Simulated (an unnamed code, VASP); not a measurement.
# What r²SCAN cost for MgTeBr6

The system is a crystal of composition MgTeBr6. A relaxation of cell and atoms at the r²SCAN+rVV10 level (8 atoms, 4×4×4 k mesh) needed 46 min in VASP, with 1 MPI rank on an Intel Xeon.

Starting cell: 8 atoms, space group Fm-3m, edges of 7.573 Å, angles of 60°, 38.39 Å³ per atom. Relaxation of cell and atoms, run with VASP 6.6.1. Settings: plane waves to 660 eV with PAW (Br, Mg, Te); a 4×4×4 k mesh; no spin polarisation. r²SCAN+rVV10 took 46 min with 1 MPI rank on an Intel Xeon. Result: relaxed volume 38.42 Å³/atom, gap 1.04 eV.

The time of r²SCAN+rVV10 includes a first relaxation with PBE, which took 12 min.

Starting cell: 8 atoms, space group Fm-3m, edges of 7.314 Å, angles of 60°, 34.58 Å³ per atom. Relaxation of cell and atoms, run with the unnamed code. Further output: fields on a grid. Settings: plane waves to 420 eV with PAW; a 4×4×4 k mesh; no spin polarisation; PBEsol. Result: relaxed volume 38.34 Å³/atom, gap 0.65 eV.

Each step of the r²SCAN+rVV10 run was launched with `mpirun -np 1 vasp_std > vasp.out`.

Each time is the wall time of a single run on a shared host, where other jobs can slow it. Gaps are read on the k mesh, which can miss the band edges. Results belong to these settings; their convergence is not shown here.
